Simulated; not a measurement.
NbMo3S8: results and run times by method

The system is a crystal of composition NbMo3S8. A run at the r²SCAN level (12 atoms, 12×12×2 k mesh) took 3.0 min, on 4 threads of an Arm Neoverse V2. Every run below took under five minutes.

Cell: 12 atoms, space group P-6m2, edges of 3.226, 3.226 and 28.435 Å, angles of 90°, 90° and 120°, 21.36 Å³ per atom. Single points with forces and stress, run with an electronic-structure code. Settings: no spin polarisation. Each one ran with 4 threads of an Arm Neoverse V2.

Method  Basis        k mesh   Gap (eV)  Pressure (GPa)  Largest force (eV/Å)  Wall time  Notes
LDA     PAW, 420 eV  12×12×2  none      −6.0            0.559                 1.8 min    also bands on a path, DOS, populations and fields on a grid
PBE     PAW, 420 eV  6×6×1    none      0.0             0.011                 3.4 s
r²SCAN  PAW, 500 eV  12×12×2  none      −1.0            0.175                 3.0 min    also bands on a path, DOS, populations and fields on a grid

No ratio to PBE is drawn for r²SCAN, since the runs differ in settings.

The r²SCAN run was launched with:
    dft run input.yaml --threads 4 --pin off --max-ram 8192MiB --backend cpu --events-out ev --progress --plain --runs-dir out

Times are wall-clock times, each measured once on a shared host, where other jobs can slow it. The program was a development build of December 2026, and later builds may differ in speed. The results hold for the settings shown, and need not be converged.
